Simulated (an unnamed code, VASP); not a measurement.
# The cost of calculations on Cs2PdCl6

The system is a crystal of composition Cs2PdCl6. A run at the r²SCAN level (9 atoms, 5×5×5 k mesh) needed 9.4 min in VASP, with 1 MPI rank on an AMD EPYC 7R13 (Zen 3).

Starting cell: 9 atoms, space group Fm-3m, edges of 7.295 Å, angles of 60°, 30.50 Å³ per atom. Relaxation of cell and atoms, run with the unnamed code. Settings: plane waves to 420 eV with PAW; a 6×6×6 k mesh; no spin polarisation; PBE. Result: relaxed volume 32.63 Å³/atom, gap 1.45 eV.

Another cell: 9 atoms, space group Fm-3m, edges of 6.863 Å, angles of 60°, 25.39 Å³ per atom. Single point, run with VASP 6.6.1. Settings: plane waves to 550 eV with PAW (Cl, Cs_sv, Pd); a 5×5×5 k mesh; no spin polarisation. r²SCAN took 9.4 min with 1 MPI rank on an AMD EPYC 7R13 (Zen 3). Result: gap 0.88 eV, pressure 1.1 GPa.

The time of r²SCAN includes a first step with PBE, which took 2.2 min. A busy host probably lengthened the run of r²SCAN.

Each step of the r²SCAN run was launched with `mpirun -np 1 vasp_std > vasp.out`.

Times are wall-clock times, each measured once on a host shared with other jobs, which makes it rough. The unnamed code was a development build of December 2026. Gaps are read on the k mesh, which can miss the band edges. Results belong to these settings; their convergence is not shown here.
